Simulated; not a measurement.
# What r²SCAN and BHLYP cost for C4HF5

C4HF5 (SMILES FC1=C(F)C(F)(F)C1F) has 10 atoms, and is taken here as neutral and with spin multiplicity 3, which need not be its ground state. A run at the BHLYP-D4/aug-cc-pVDZ level (216 basis functions) finished in 5.5 s, on 4 threads of an Intel Xeon 6975P-C (Granite Rapids). Every run below took under ten seconds.

Neighbour distances: C–F 1.30 to 1.36 Å, C–C 1.33 to 1.56 Å, C–H 1.09 Å. Single point, run with an electronic-structure code. Settings: aug-cc-pVDZ (216 functions); unrestricted. BHLYP-D4 took 5.5 s on 4 threads of an Intel Xeon 6975P-C (Granite Rapids). Result: energy −651.80780 hartree.

Another geometry was used too. Neighbour distances: C–F 1.32 to 1.36 Å, C–C 1.33 to 1.57 Å, C–H 1.09 Å. Single point, run with an electronic-structure code. Settings: def2-SVP (131 functions); unrestricted; no search from other starts. r²SCAN-D4 took 3.6 s on 4 threads of an Arm Neoverse V1. Result: energy −651.19798 hartree.

The BHLYP-D4/aug-cc-pVDZ run was launched with `dft run in.yaml --threads 4 --pin off --events-out ev --progress --plain --max-ram 11315MiB`.

Times are wall-clock times, each measured once on a shared host, where other jobs can slow it. The times of the program are those of a development build of December 2026. Unless noted, its times include a search for a lower state from other starts. The results hold for the settings shown, and need not be converged.
